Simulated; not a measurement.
# How long does CCSD(T) take for C6H5F3O?

C6H5F3O (SMILES C=CC(=CC=O)C(F)(F)F) has 15 atoms, and is taken here as neutral and with spin multiplicity 1. A run at the CCSD(T)/def2-SVP level (165 basis functions) needed 2.4 min, on 2 threads of an Intel Xeon Platinum 8488C (Sapphire Rapids). Every run below took under five minutes.

Neighbour distances: C–F 1.34 Å, C–O 1.21 Å, C–C 1.35 to 1.52 Å, C–H 1.09 to 1.12 Å. Single points, run with an electronic-structure code. Each one ran with 2 threads of an Intel Xeon Platinum 8488C (Sapphire Rapids).
- MP2 (def2-TZVPP, 380 functions; 10 frozen orbitals): 28 s; energy −605.41986 hartree, correlation energy −1.91416 hartree
- CCSD(T) (def2-SVP, 165 functions; 10 frozen orbitals): 2.4 min; energy −604.39521 hartree, correlation energy −1.60831 hartree

No cost ratio is given, since the runs differ in settings.

Another geometry was used too. Neighbour distances: C–F 1.34 Å, C–O 1.20 Å, C–C 1.33 to 1.52 Å, C–H 1.08 to 1.10 Å. Single point, computed with an electronic-structure code. Settings: def2-SVP (165 functions); no search from other starts. r²SCAN-D4 took 3.0 s on 2 threads of an Intel Xeon Platinum 8488C (Sapphire Rapids). Result: energy −605.60526 hartree, HOMO–LUMO gap 2.83 eV.

The CCSD(T)/def2-SVP run was launched with `dft run input.yaml --threads 2 --pin off --max-ram 5220MiB --events-out events.jsonl --progress --plain --runs-dir runs`.

Times are wall-clock times, each measured once on a host shared with other jobs, which makes it rough. The times of the program are those of a development build of December 2026. Unless noted, its times include a search for a lower state from other starts. Results belong to these settings; their convergence is not shown here.
